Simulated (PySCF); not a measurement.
# The cost of calculations on C4H3ClF2Si

C4H3ClF2Si (SMILES FC1=CC=C[Si]1(F)Cl) has 11 atoms, and is taken here as neutral and with spin multiplicity 1. A TDDFT calculation at the PBE0/def2-SVPD level (201 basis functions) needed 26 s in PySCF, on 1 thread of an Arm Neoverse V1. Every run below took under a minute.

Neighbour distances include: Si–Cl 1.99 Å, Si–F 1.61 Å, Si–C 1.88 to 1.91 Å, C–F 1.34 Å. TDDFT calculations with polarisability, run with PySCF 2.14.0 (with in-house routines). Settings: density fitting. Hardware for each run: 1 thread of an Arm Neoverse V1.
- KT3 (6-31G, 86 functions; 3 singlets and 2 triplets; Tamm–Dancoff): 14 s; lowest singlet excitation 3.88 eV, HOMO–LUMO gap 2.83 eV
- PBE0 (def2-SVPD, 201 functions; 6 singlets and 2 triplets): 26 s; lowest singlet excitation 3.72 eV, HOMO–LUMO gap 4.69 eV

No ratio is drawn from the two times, since the runs differ in settings.

Times are wall-clock times, each measured once on a host shared with other jobs, which makes it rough. Results belong to these settings; their convergence is not shown here.
